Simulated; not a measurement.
# Timings for SnSi3: PBEsol and HSE06

The system is a periodic cell of composition SnSi3. A run at the HSE06 level (64 atoms, 1×1×1 k mesh) took 4.1 min, on 7 threads of an Arm Neoverse V2. Every run below took under five minutes.

Cell: 64 atoms, space group P1, edges of 11.422 Å, angles of 90°, 23.28 Å³ per atom. Single point with forces, populations and analysis of states, computed with an electronic-structure code. Settings: plane waves to 420 eV with PAW; a 1×1×1 k mesh; no spin polarisation. HSE06 took 4.1 min on 7 threads of an Arm Neoverse V2. Result: gap 0.93 eV, largest force 0.049 eV/Å.

Starting cell: 64 atoms, space group P1, edges of 11.419 Å, angles of 90°, 23.26 Å³ per atom. Relaxation of the atoms and part of the cell, run with an electronic-structure code. Further output: populations. Settings: plane waves to 420 eV with PAW; a 1×1×1 shifted k mesh; no spin polarisation. PBEsol took 34 s on 7 threads of an Arm Neoverse V2. Result: relaxed volume 23.28 Å³/atom, gap 1.17 eV.

The HSE06 run was launched with `dft run in.yaml --threads 7 --pin off --max-ram 13300MiB --runs-dir r --events-out ev --progress --plain`.

Each time is the wall time of a single run on a shared host, where other jobs can slow it. The times of the program are those of a development build of December 2026. Gaps are read on the k mesh, which can miss the band edges. The results hold for the settings shown, and need not be converged.
